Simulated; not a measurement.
# What PBE and RPA@PBE cost for WH3

WH3 has 4 atoms, and is taken here as neutral and with spin multiplicity 6, which need not be its ground state. A run at the RPA@PBE/def2-TZVPP level (98 basis functions) took 17 s, on one NVIDIA H100 GPU and 2 threads of an AMD EPYC 7R13 (Zen 3). Every run below took under five minutes.

Neighbour distances: W–H 1.70 to 1.81 Å. Single points, computed with an electronic-structure code. Settings: def2-TZVPP (98 functions); unrestricted; core potential.

| Method | Energy (hartree) | Correlation energy (hartree) | Wall time | Hardware | Notes |
| --- | --- | --- | --- | --- | --- |
| PBE | −68.70318 | – | 4.8 s | 1 × NVIDIA H100 + 2 threads, AMD EPYC 7R13 (Zen 3) |  |
| r²SCAN | −68.71315 | – | 6.5 s | 1 × NVIDIA H100 + 2 threads, AMD EPYC 7R13 (Zen 3) |  |
| HF | −67.97002 | – | 1.8 s | 1 thread, AMD EPYC 7R13 (Zen 3) |  |
| B3LYP | −68.69693 | – | 3.8 s | 1 × NVIDIA H100 + 2 threads, AMD EPYC 7R13 (Zen 3) |  |
| PBE0 | −68.65745 | – | 4.8 s | 1 × NVIDIA H100 + 2 threads, AMD EPYC 7R13 (Zen 3) |  |
| ωB97M-V | −68.54632 | – | 5.5 s | 1 × NVIDIA H100 + 2 threads, AMD EPYC 7R13 (Zen 3) |  |
| B2PLYP | −68.45766 | – | 7.0 s | 1 × NVIDIA H100 + 2 threads, AMD EPYC 7R13 (Zen 3) | 4 frozen orbitals |
| RPA@PBE | −68.30071 | −0.36178 | 17 s | 1 × NVIDIA H100 + 2 threads, AMD EPYC 7R13 (Zen 3) | 4 frozen orbitals |

No ratio to PBE is drawn for the higher levels, because of searches for a lower state.

Another geometry was used too. Neighbour distances: W–H 1.71 Å. Single points, computed with an electronic-structure code. Settings: core potential.

| Method | Basis | Energy (hartree) | Correlation energy (hartree) | Wall time | Hardware | Notes |
| --- | --- | --- | --- | --- | --- | --- |
| PBE | def2-QZVPP (171 functions) | −68.63718 | – | 6.5 s | 1 × NVIDIA H100 + 2 threads, AMD EPYC 7R13 (Zen 3) | unrestricted |
| CCSD | def2-SVP (47 functions) | −68.03060 | −0.14762 | 70 s | 1 thread, Intel Xeon at 2.5 GHz | 4 frozen orbitals; restricted open-shell |

No ratio is drawn from the two times, since the runs differ in hardware and settings. The T1 diagnostic reaches 0.066, so coupled cluster is less dependable here than usual.

The RPA@PBE/def2-TZVPP run was launched with `dft run in.yaml --threads 2 --pin off --events-out ev --progress --plain --max-ram 24576MiB --backend cuda --devices 0, --max-vram 18GiB`.

Times are wall-clock times, each measured once on a shared host, where other jobs can slow it. Other jobs may have used the GPU too. The times of the program are those of a development build of December 2026. Unless noted, its times include a search for a lower state from other starts. Results belong to these settings; their convergence is not shown here.
